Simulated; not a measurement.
# Li63VO32: results and run times by method

The system is a supercell of composition Li63VO32 with a charge of +2 per cell. A run at the HSE06 level (96 atoms, 1×1×1 shifted k mesh) needed 7.6 min, on 7 threads of an Arm Neoverse V2.

Cell: 96 atoms, edges of 9.160 Å, angles of 90°, 8.01 Å³ per atom. Single point with forces, populations and analysis of states, computed with an electronic-structure code. Settings: plane waves to 420 eV with PAW; a 1×1×1 shifted k mesh; no spin polarisation; symmetry off. HSE06 took 7.6 min on 7 threads of an Arm Neoverse V2. Result: gap 2.75 eV, largest force 0.101 eV/Å.

Starting cell: 96 atoms, edges of 9.160 Å, angles of 90°, 8.01 Å³ per atom. Its atoms' positions may differ from those above. Relaxation of the atoms, run with an electronic-structure code. Further output: populations. Settings: plane waves to 420 eV with PAW; a 1×1×1 shifted k mesh; spin-polarised; symmetry off. PBEsol took 4.7 s on one NVIDIA GB200 GPU and 8 threads of an Arm Neoverse V2. Result: gap 1.21 eV, net moment 2.00 μB.

The HSE06 run was launched with `dft run in.yaml --threads 7 --pin off --max-ram 13300MiB --runs-dir r --events-out ev --progress --plain`.

Each time is the wall time of a single run on a host shared with other jobs, which makes it rough. Other jobs may have used the GPU too. The program was a development build of December 2026, and later builds may differ in speed. With spin, its times can include a search for a lower state. Gaps lie between the cell's highest filled and lowest empty level on the k mesh. Results belong to these settings; their convergence is not shown here.
